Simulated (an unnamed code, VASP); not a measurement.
# What r²SCAN cost for MoBr5

The system is a crystal of composition MoBr5. A run at the r²SCAN level (6 atoms, 8×8×8 k mesh) finished in 3.4 min in the unnamed code, on 1 thread of an Intel Xeon 6975P-C (Granite Rapids).

Starting cell: 6 atoms, space group I4/m, edges of 6.470 Å, angles of 98.9°, 98.9° and 133.6°, 30.06 Å³ per atom. Relaxation of cell and atoms, run with VASP 6.6.1. Further output: populations. Settings: plane waves to 500 eV with PAW (Br, Mo_sv); a 3×3×3 k mesh; spin-polarised; PBE. Result: relaxed volume 32.21 Å³/atom, no gap, net moment 1.00 μB.

Another cell: 6 atoms, space group I4/m, edges of 6.824 Å, angles of 98.5°, 98.5° and 134.9°, 34.66 Å³ per atom. Single point with forces, stress and populations, computed with the unnamed code. Settings: plane waves to 500 eV with PAW; an 8×8×8 k mesh; spin-polarised. r²SCAN took 3.4 min on 1 thread of an Intel Xeon 6975P-C (Granite Rapids). Result: no gap, pressure −0.9 GPa, largest force 0.065 eV/Å, net moment 1.00 μB.

The r²SCAN run was launched with `dft run input.yaml --threads 1 --pin off --max-ram 2560MiB --backend cpu --events-out ev --progress --plain --runs-dir out`.

Times are wall-clock times, each measured once on a host shared with other jobs, which makes it rough. The times of the unnamed code are those of a development build of December 2026. With spin, its times can include a search for a lower state. The 3×3×3 mesh is coarse, and a denser one would cost more. Some runs may not have reached the lowest state. Results belong to these settings; their convergence is not shown here.
